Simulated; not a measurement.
# CH5F2NSi at 12 levels of theory: results, times and hardware

CH5F2NSi has 10 atoms, and is taken here as neutral and with spin multiplicity 1. A run at the CCSD(T)/def2-TZVPP level (236 basis functions) finished in 1.9 min, on 4 threads of an Intel Xeon Platinum 8259CL (Cascade Lake). Every run below took under five minutes.

Neighbour distances include: Si–F 1.64 Å, Si–N 2.06 Å, C–N 1.47 Å, N–H 1.02 Å. The geometry need not be a minimum. Single points, computed with an electronic-structure code. Hardware for each run: 4 threads of an Intel Xeon Platinum 8259CL (Cascade Lake).

| Method | Basis | Energy (hartree) | Correlation energy (hartree) | HOMO–LUMO gap (eV) | Wall time | Notes |
| --- | --- | --- | --- | --- | --- | --- |
| BLYP-D4 | def2-TZVPP (236 functions) | −585.26233 | – | – | 2.5 s |  |
| PBE-D4 | def2-TZVPP (236 functions) | −584.84652 | – | – | 2.0 s |  |
| B97M-V | def2-TZVPP (236 functions) | −585.14593 | – | – | 8.5 s |  |
| r²SCAN-D4 | def2-TZVPP (236 functions) | −585.13830 | – | – | 3.7 s |  |
| HF | STO-3G (34 functions) | −575.74669 | – | – | 0.25 s |  |
| B3LYP-D4 | def2-TZVPP (236 functions) | −585.34080 | – | – | 3.7 s |  |
| PBE0-D4 | def2-TZVPP (236 functions) | −584.88095 | – | 6.18 | 2.9 s |  |
| ωB97M-V | def2-TZVPP (236 functions) | −585.19465 | – | – | 9.5 s |  |
| B2PLYP | def2-TZVPP (236 functions) | −584.99946 | – | – | 7.5 s | 9 frozen orbitals |
| MP2 | def2-QZVPP (448 functions) | −584.41272 | −1.09406 | – | 29 s | 9 frozen orbitals |
| RPA@PBE | def2-TZVPP (236 functions) | −584.82373 | −1.59140 | – | 6.5 s | 9 frozen orbitals |
| CCSD(T) | def2-TZVPP (236 functions) | −584.36852 | −1.07382 | – | 1.9 min | 9 frozen orbitals |

At the same numerical settings on the same kind of machine, B2PLYP/def2-TZVPP took about 3.8 times as long as PBE-D4/def2-TZVPP, RPA@PBE/def2-TZVPP about 3.3 times and CCSD(T)/def2-TZVPP about 59 times. No ratio to PBE-D4/def2-TZVPP is drawn for MP2/def2-QZVPP, since the runs differ in settings.

The CCSD(T)/def2-TZVPP run was launched with `dft run in.yaml --threads 4 --pin off --events-out ev --progress --plain --max-ram 9574MiB`.

Times are wall-clock times, each measured once on a host shared with other jobs, which makes it rough. The program was a development build of December 2026, and later builds may differ in speed. Unless noted, its times include a search for a lower state from other starts. Results belong to these settings; their convergence is not shown here.
